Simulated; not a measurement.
Timings for BeCl3: PBE, CCSD(T) and more

BeCl3 has 4 atoms, and is taken here with a charge of −1 and with spin multiplicity 1. A run at the CCSD(T)/def2-TZVPPD level (175 basis functions) finished in 26 s, on 4 threads of an Arm Neoverse V1, building on an earlier run.

Neighbour distances: Be–Cl 1.93 Å. Single points, computed with an electronic-structure code. Settings: no search from other starts. Each one ran with 4 threads of an Arm Neoverse V1.

Method      Basis                        Energy (hartree)  Correlation energy (hartree)  HOMO–LUMO gap (eV)  Wall time  Notes
LDA         def2-TZVPD (160 functions)   −1391.02658       –                             5.34                0.65 s     started from an earlier run
PBE-D4      def2-TZVPD (160 functions)   −1395.09999       –                             5.21                1.1 s      started from an earlier run
r²SCAN-D4   def2-TZVPD (160 functions)   −1395.59741       –                             6.09                2.8 s      started from an earlier run; also forces
HF          6-31G (48 functions)         −1393.34727       –                             15.24               0.20 s
PBE0-D4     def2-TZVPD (160 functions)   −1395.21861       –                             7.00                1.6 s      started from an earlier run
r²SCANh-D4  def2-TZVPD (160 functions)   −1395.59421       –                             6.68                2.7 s      started from an earlier run
ωB97M-V     def2-TZVPD (160 functions)   −1395.62678       –                             9.68                4.8 s      started from an earlier run
PBE-QIDH    def2-TZVPD (160 functions)   −1394.97102       –                             –                   2.6 s      15 frozen orbitals; started from an earlier run
MP2         def2-TZVPD (160 functions)   −1394.11623       −0.64500                      –                   1.3 s      15 frozen orbitals; started from an earlier run
RPA@PBE     def2-TZVPD (160 functions)   −1394.49938       −1.06562                      –                   2.2 s      15 frozen orbitals; started from an earlier run
CCSD(T)     def2-TZVPPD (175 functions)  −1394.20456       −0.73330                      –                   26 s       15 frozen orbitals; started from an earlier run

No ratio to PBE-D4/def2-TZVPD is drawn for the higher levels, because of different settings or a start from an earlier run.

The CCSD(T)/def2-TZVPPD run was launched with:
    dft run in.yaml --threads 4 --pin off --events-out ev --progress --plain --max-ram 3916MiB

Each time is the wall time of a single run on a shared host, where other jobs can slow it. The times of the program are those of a development build of December 2026. The results hold for the settings shown, and need not be converged.
